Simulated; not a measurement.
How long does r²SCAN take for GeSi2H5?

GeSi2H5 has 8 atoms, and is taken here with a charge of −1 and with spin multiplicity 1. A run at the r²SCAN-D4/def2-SVPD level (126 basis functions) needed 1.4 s, on 2 threads of an Intel Xeon 6975P-C (Granite Rapids). Every run below took under ten seconds.

Neighbour distances: Ge–Si 2.37 Å, Si–Si 2.26 Å, Si–H 1.49 to 1.52 Å. No bond of normal length joins GeSi2H3, H and H, which come within 2.06 Å. Single points, computed with an electronic-structure code. Each one ran with 2 threads of an Intel Xeon 6975P-C (Granite Rapids).

Method     Basis                      Energy (hartree)  HOMO–LUMO gap (eV)  Wall time  Notes
r²SCAN-D4  def2-SVPD (126 functions)  −2658.43091       2.09                1.4 s      no search from other starts
HF         STO-3G (41 functions)      −2625.50072       –                   0.14 s

No ratio is drawn from the two times, since the runs differ in settings.

The r²SCAN-D4/def2-SVPD run was launched with:
    dft run input.yaml --threads 2 --pin off --max-ram 4350MiB --events-out events.jsonl --progress --plain --runs-dir runs

Each time is the wall time of a single run on a host shared with other jobs, which makes it rough. The times of the program are those of a development build of December 2026. Unless noted, its times include a search for a lower state from other starts. The results hold for the settings shown, and need not be converged.
